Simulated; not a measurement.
# C6H4FNO at 4 levels of theory: results, times and hardware

C6H4FNO (SMILES Fc1cc2occc2[nH]1) has 13 atoms, and is taken here as neutral and with spin multiplicity 1. A run at the CCSD(T)/def2-SVP level (146 basis functions) needed 45 s, on 4 threads of an Arm Neoverse V2. Every run below took under a minute.

Neighbour distances include: C–F 1.33 Å, C–O 1.35 to 1.37 Å, C–N 1.38 Å, C–C 1.37 to 1.43 Å. Single points, computed with an electronic-structure code. Each one ran with 4 threads of an Arm Neoverse V2.

| Method | Basis | Energy (hartree) | Correlation energy (hartree) | HOMO–LUMO gap (eV) | Dipole (D) | Wall time | Notes |
| --- | --- | --- | --- | --- | --- | --- | --- |
| PBE0 | def2-SVPD (218 functions) | −460.00050 | – | 5.85 | 2.19 | 6.6 s | also forces |
| MP2 | def2-TZVPP (335 functions) | −460.01005 | −1.61580 | – | – | 11 s | 9 frozen orbitals |
| CCSD(T) | def2-SVP (146 functions) | −459.24742 | −1.38124 | – | – | 45 s | 9 frozen orbitals |

No ratio to PBE0/def2-SVPD is drawn for MP2/def2-TZVPP or CCSD(T)/def2-SVP, since the runs differ in settings.

Another geometry was used too. Neighbour distances include: C–F 1.34 Å, C–O 1.34 to 1.36 Å, C–N 1.37 Å, C–C 1.37 to 1.41 Å. Single point, run with an electronic-structure code. Settings: def2-SVP (146 functions); no search from other starts. r²SCAN-D4 took 2.3 s on 4 threads of an Arm Neoverse V2. Result: energy −460.23293 hartree.

The CCSD(T)/def2-SVP run was launched with `dft run input.yaml --threads 4 --pin off --max-ram 7830MiB --events-out events.jsonl --progress --plain --runs-dir runs`.

Times are wall-clock times, each measured once on a host shared with other jobs, which makes it rough. The program was a development build of December 2026, and later builds may differ in speed. Unless noted, its times include a search for a lower state from other starts. Results belong to these settings; their convergence is not shown here.
